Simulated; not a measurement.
How long does CCSD(T) take for C5H4Cl4?

C5H4Cl4 (SMILES C=C=CC(Cl)(Cl)C(Cl)Cl) has 13 atoms, and is taken here as neutral and with spin multiplicity 1. A run at the CCSD(T)/def2-SVP level (162 basis functions) took 58 s, on 4 threads of an Arm Neoverse V1. Every run below took under a minute.

Neighbour distances: C–Cl 1.78 to 1.82 Å, C–C 1.31 to 1.55 Å, C–H 1.10 Å. Single points, computed with an electronic-structure code. Each one ran with 4 threads of an Arm Neoverse V1.

Method   Basis                       Energy (hartree)  Correlation energy (hartree)  Wall time  Notes
MP2      def2-TZVPP (379 functions)  −2031.25976       −1.56731                      23 s       25 frozen orbitals
CCSD(T)  def2-SVP (162 functions)    −2030.17210       −1.32692                      58 s       25 frozen orbitals

No ratio is drawn from the two times, since the runs differ in settings.

Another geometry was used too. Neighbour distances: C–Cl 1.77 to 1.80 Å, C–C 1.29 to 1.52 Å, C–H 1.08 to 1.09 Å. Single point, computed with an electronic-structure code. Settings: def2-SVP (162 functions); no search from other starts. r²SCAN-D4 took 2.9 s on 4 threads of an Arm Neoverse V1. Result: energy −2032.71694 hartree.

The CCSD(T)/def2-SVP run was launched with:
    dft run input.yaml --threads 4 --pin off --max-ram 7830MiB --events-out events.jsonl --progress --plain --runs-dir runs

Times are wall-clock times, each measured once on a host shared with other jobs, which makes it rough. The program was a development build of December 2026, and later builds may differ in speed. Unless noted, its times include a search for a lower state from other starts. The results hold for the settings shown, and need not be converged.
